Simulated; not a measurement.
# GePNH3F: results and run times by method

GePNH3F (SMILES FP[NH+]=[GeH-]) has 7 atoms, and is taken here as neutral and with spin multiplicity 1. A run at the r²SCAN-D4/def2-SVP level (93 basis functions) needed 0.81 s, on 2 threads of an Intel Xeon 6975P-C (Granite Rapids). Every run below took under ten seconds.

Neighbour distances include: Ge–N 1.84 Å, P–F 1.65 Å, P–N 1.68 Å, Ge–H 1.64 Å. Single points, run with an electronic-structure code. Hardware for each run: 2 threads of an Intel Xeon 6975P-C (Granite Rapids).

| Method | Basis | Energy (hartree) | HOMO–LUMO gap (eV) | Wall time | Notes |
| --- | --- | --- | --- | --- | --- |
| r²SCAN-D4 | def2-SVP (93 functions) | −2574.16948 | 3.29 | 0.81 s | no search from other starts |
| HF | STO-3G (40 functions) | −2542.15496 | – | 0.16 s |  |

No cost ratio is given, since the runs differ in settings.

The r²SCAN-D4/def2-SVP run was launched with `dft run input.yaml --threads 2 --pin off --max-ram 4350MiB --events-out events.jsonl --progress --plain --runs-dir runs`.

Times are wall-clock times, each measured once on a shared host, where other jobs can slow it. The times of the program are those of a development build of December 2026. Unless noted, its times include a search for a lower state from other starts. Results belong to these settings; their convergence is not shown here.
